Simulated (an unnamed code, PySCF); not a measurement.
# C4H8BNSi: results and run times by method

C4H8BNSi (SMILES C=NB(C)C#C[SiH3]) has 15 atoms, and is taken here as neutral and with spin multiplicity 1. A run at the CCSD(T)/def2-SVP level (142 basis functions) needed 25 s in the unnamed code, on 4 threads of an Arm Neoverse V1.

Neighbour distances include: Si–C 1.83 Å, C–N 1.25 Å, C–C 1.23 Å, B–N 1.37 Å. Single points, computed with the unnamed code. Each run used 4 threads of an Arm Neoverse V1.
- MP2 (def2-TZVPP, 340 functions; 11 frozen orbitals): 10 s; energy −525.32396 hartree, correlation energy −1.05082 hartree
- CCSD(T) (def2-SVP, 142 functions; 11 frozen orbitals): 25 s; energy −524.87581 hartree, correlation energy −0.96530 hartree

No ratio is drawn from the two times, since the runs differ in settings.

Another geometry was used too. Neighbour distances include: Si–C 1.84 Å, C–N 1.24 Å, B–N 1.34 Å, C–C 1.21 Å. NMR calculation with field gradients, computed with PySCF 2.14.0 (with in-house routines). Settings: pcSseg-1 (166 functions); density fitting; PBE0. Result: mean C shielding 91.5 ppm, mean H shielding 27.98 ppm, HOMO–LUMO gap 6.39 eV.

Another geometry was used too. Neighbour distances include: Si–C 1.84 Å, C–N 1.24 Å, C–C 1.21 Å, B–N 1.35 Å. Single point, run with the unnamed code. Settings: def2-SVP (142 functions); no search from other starts. r²SCAN-D4 took 1.8 s on 4 threads of an Arm Neoverse V1. Result: energy −525.86091 hartree.

The CCSD(T)/def2-SVP run was launched with `dft run input.yaml --threads 4 --pin off --max-ram 7830MiB --events-out events.jsonl --progress --plain --runs-dir runs`.

Each time is the wall time of a single run on a host shared with other jobs, which makes it rough. The times of the unnamed code are those of a development build of December 2026. Unless noted, its times include a search for a lower state from other starts. The results hold for the settings shown, and need not be converged.
